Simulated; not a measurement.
# How long does HSE06 take for Li7Nb9O24?

The system is a supercell of composition Li7Nb9O24. A run at the HSE06 level (40 atoms, 1×1×1 shifted k mesh) took 2.0 min, on 8 threads of an Arm Neoverse V2, building on an earlier run. Every run below took under five minutes.

Cell: 40 atoms, edges of 5.550, 11.101 and 11.101 Å, angles of 55.7°, 10.90 Å³ per atom. Single points with forces, computed with an electronic-structure code. Settings: a 1×1×1 shifted k mesh; spin-polarised; total moment held. Each one ran with 8 threads of an Arm Neoverse V2.
- PBE (plane waves to 550 eV with PAW (an earlier set)): 9.5 s; gap 0.27 eV, largest force 0.025 eV/Å, net moment 2.00 μB
- r²SCAN (plane waves to 500 eV with PAW (an earlier set)): 30 s; gap 0.42 eV, largest force 0.194 eV/Å, net moment 2.00 μB
- HSE06 (plane waves to 420 eV with PAW (an earlier set); started from an earlier run; also populations, field gradients and analysis of states): 2.0 min; gap 0.90 eV, largest force 0.538 eV/Å, net moment 2.00 μB

No ratio to PBE is drawn for r²SCAN or HSE06, since the runs differ in settings. At one k point in this cell, the results of HSE06 may be off.

The HSE06 run was launched with `dft run input.yaml --threads 8 --pin off --max-ram 18841MiB --backend cpu --events-out ev --progress --plain --runs-dir out`.

Times are wall-clock times, each measured once on a host shared with other jobs, which makes it rough. The times of the program are those of a development build of December 2026. With spin, its times can include a search for a lower state. Gaps lie between the cell's highest filled and lowest empty level on the k mesh. The 1×1×1 mesh is coarse, and a denser one would cost more. Results belong to these settings; their convergence is not shown here.
